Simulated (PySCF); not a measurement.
# What HCTH407 and PBE0 cost for C3H5NO

C3H5NO (SMILES CN=CC=O) has 10 atoms, and is taken here as neutral and with spin multiplicity 1. A TDDFT calculation at the PBE0/pcSseg-2 level (250 basis functions) finished in 45 s in PySCF, on 1 thread of an AMD EPYC 7571.

Neighbour distances: C–O 1.20 Å, C–N 1.26 to 1.42 Å, C–C 1.47 Å, C–H 1.09 to 1.10 Å. TDDFT calculations with polarisability, run with PySCF 2.14.0 (with in-house routines). Settings: density fitting. Each run used 1 thread of an AMD EPYC 7571.

| Method | Basis | Lowest singlet excitation (eV) | HOMO–LUMO gap (eV) | Wall time | Notes |
| --- | --- | --- | --- | --- | --- |
| HCTH407 | aug-pcSseg-1 (175 functions) | 3.04 | 2.81 | 28 s | 1 singlet and 2 triplets; Tamm–Dancoff |
| PBE0 | pcSseg-2 (250 functions) | 3.43 | 5.38 | 45 s | 1 singlet and 5 triplets; Tamm–Dancoff |

No cost ratio is given, since the runs differ in settings.

Times are wall-clock times, each measured once on a shared host, where other jobs can slow it. The results hold for the settings shown, and need not be converged.
